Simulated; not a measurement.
# LiGa47O72 at 4 levels of theory: results, times and hardware

The system is a supercell of composition LiGa47O72 with a charge of −1 per cell. A run at the HSE06 level (120 atoms, 1×1×1 k mesh) finished in 5.3 min, on one NVIDIA H100 GPU and 4 threads of an AMD EPYC 7R13 (Zen 3). Every run below took under ten minutes.

Cell: 120 atoms, edges of 12.277, 9.142 and 11.621 Å, angles of 90°, 103.7° and 90°, 10.56 Å³ per atom. Single points with forces, populations and analysis of states, run with an electronic-structure code. Settings: spin-polarised. Hardware for each run: one NVIDIA H100 GPU and 4 threads of an AMD EPYC 7R13 (Zen 3).
- PBE (plane waves to 420 eV with PAW; 1×1×1 shifted mesh; symmetry off): 32 s; gap 0.13 eV, largest force 0.248 eV/Å, net moment 1.00 μB
- PBEsol (plane waves to 420 eV with PAW; 1×1×1 mesh): 41 s; gap 0.10 eV, largest force 0.076 eV/Å, net moment 1.00 μB
- r²SCAN (plane waves to 500 eV with PAW; 1×1×1 shifted mesh; symmetry off): 39 s; gap 0.16 eV, largest force 0.167 eV/Å, net moment 1.00 μB
- HSE06 (plane waves to 420 eV with PAW; 1×1×1 mesh): 5.3 min; gap 0.52 eV, largest force 0.617 eV/Å, net moment 1.00 μB

No ratio to PBE is drawn for r²SCAN or HSE06, since the runs differ in settings. The gap is 0.42 eV wider with HSE06 than with PBEsol. A busy host probably lengthened the run of PBEsol.

The HSE06 run was launched with `dft run in.yaml --threads 4 --pin off --max-ram 61750MiB --runs-dir r --events-out ev --progress --plain --backend cuda --devices 0, --max-vram 37GiB`.

Times are wall-clock times, each measured once on a shared host, where other jobs can slow it. Other jobs may have used the GPU too. The program was a development build of December 2026, and later builds may differ in speed. With spin, its times can include a search for a lower state. Gaps lie between the cell's highest filled and lowest empty level on the k mesh. Results belong to these settings; their convergence is not shown here.
